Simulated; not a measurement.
MoN2H4SO at 2 levels of theory: results, times and hardware

MoN2H4SO has 9 atoms, and is taken here with a charge of −1 and with spin multiplicity 2. A run at the PBE0/def2-TZVPD level (236 basis functions) took 12 s, on 2 threads of an Arm Neoverse V1.

Neighbour distances: Mo–S 2.13 Å, Mo–O 1.67 Å, Mo–N 1.92 Å, N–H 1.02 Å. Single point, run with an electronic-structure code. Settings: def2-TZVPD (236 functions); unrestricted; no search from other starts; core potential. PBE0 took 12 s on 2 threads of an Arm Neoverse V1. Result: energy −653.44978 hartree.

Another geometry was used too. Neighbour distances: Mo–S 2.12 Å, Mo–O 1.67 Å, Mo–N 1.92 Å, N–H 1.01 Å. Single point with forces, run with an electronic-structure code. Settings: def2-SVP (111 functions); unrestricted; core potential. ωB97X took 13 s on 4 threads of an Intel Xeon Platinum 8488C (Sapphire Rapids). Result: energy −653.33838 hartree.

The PBE0/def2-TZVPD run was launched with:
    dft run input.yaml --threads 2 --pin off --max-ram 5220MiB --events-out events.jsonl --progress --plain --runs-dir runs

Each time is the wall time of a single run on a host shared with other jobs, which makes it rough. The times of the program are those of a development build of December 2026. Unless noted, its times include a search for a lower state from other starts. The results hold for the settings shown, and need not be converged.
